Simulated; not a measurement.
How long does PBE0 take for SiH3F?

SiH3F has 5 atoms, and is taken here as neutral and with spin multiplicity 1. A geometry optimisation at the PBE0/def2-TZVP level (86 basis functions) finished in 6.6 s, on 2 threads of an Arm Neoverse V2. Every run below took under a minute.

Neighbour distances at the start: Si–F 1.61 Å, Si–H 1.54 Å, H–H 0.71 Å. No bond of normal length joins SiHF and H2, which come within 2.51 Å. Geometry optimisation, computed with an electronic-structure code. Settings: def2-TZVP (86 functions). PBE0 took 6.6 s on 2 threads of an Arm Neoverse V2. Result: energy −390.93608 hartree, dipole 1.43 D.

Neighbour distances at the start: Si–F 1.64 Å, Si–H 1.55 Å, H–H 0.72 Å. No bond of normal length joins SiHF and H2, which come within 2.57 Å. Geometry optimisation, run with an electronic-structure code. Settings: def2-SVP (47 functions). r²SCAN-D4 took 13 s on 1 thread of an Arm Neoverse V1. Result: energy −390.84884 hartree, dipole 1.53 D.

The PBE0/def2-TZVP run was launched with:
    dft run input.yaml --threads 2 --pin off --max-ram 3072MiB --backend cpu --events-out ev --progress --plain --runs-dir out

Each time is the wall time of a single run on a shared host, where other jobs can slow it. The times of the program are those of a development build of December 2026. Unless noted, its times include a search for a lower state from other starts. Results belong to these settings; their convergence is not shown here.
